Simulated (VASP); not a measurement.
# How long does r²SCAN take for As?

The system is a crystal of composition As. A relaxation of cell and atoms at the r²SCAN level (2 atoms, 8×8×4 k mesh) needed 7.0 min in VASP, with 1 MPI rank on an AMD EPYC 7R43 (Zen 3). Every run below took under ten minutes.

Starting cell: 2 atoms, space group P6_3/mmc, edges of 3.120, 3.120 and 5.095 Å, angles of 90°, 90° and 120°, 21.48 Å³ per atom. Relaxations of cell and atoms, computed with VASP 6.6.1. Settings: plane waves to 600 eV with PAW (As); no spin polarisation.

| Method | k mesh | Relaxed volume (Å³/atom) | Gap (eV) | Wall time | Hardware |
| --- | --- | --- | --- | --- | --- |
| LDA | 8×8×4 | 18.14 | none | 87 s | 1 MPI rank, AMD EPYC 7R13 (Zen 3) |
| PBEsol | 8×8×5 | 18.30 | none | 61 s | 1 MPI rank, Intel Xeon Platinum 8488C (Sapphire Rapids) |
| r²SCAN | 8×8×4 | 19.01 | none | 7.0 min | 1 MPI rank, AMD EPYC 7R43 (Zen 3) |

No ratio to LDA is drawn for r²SCAN, since the runs differ in hardware and settings. The cell relaxes to 19.01 Å³ per atom with r²SCAN, against 18.14 with LDA. The time of r²SCAN includes a first step with PBE, which took 12 s.

Each step of the r²SCAN run was launched with `mpirun -np 1 vasp_std > vasp.out`.

Times are wall-clock times, each measured once on a shared host, where other jobs can slow it. The results hold for the settings shown, and need not be converged.
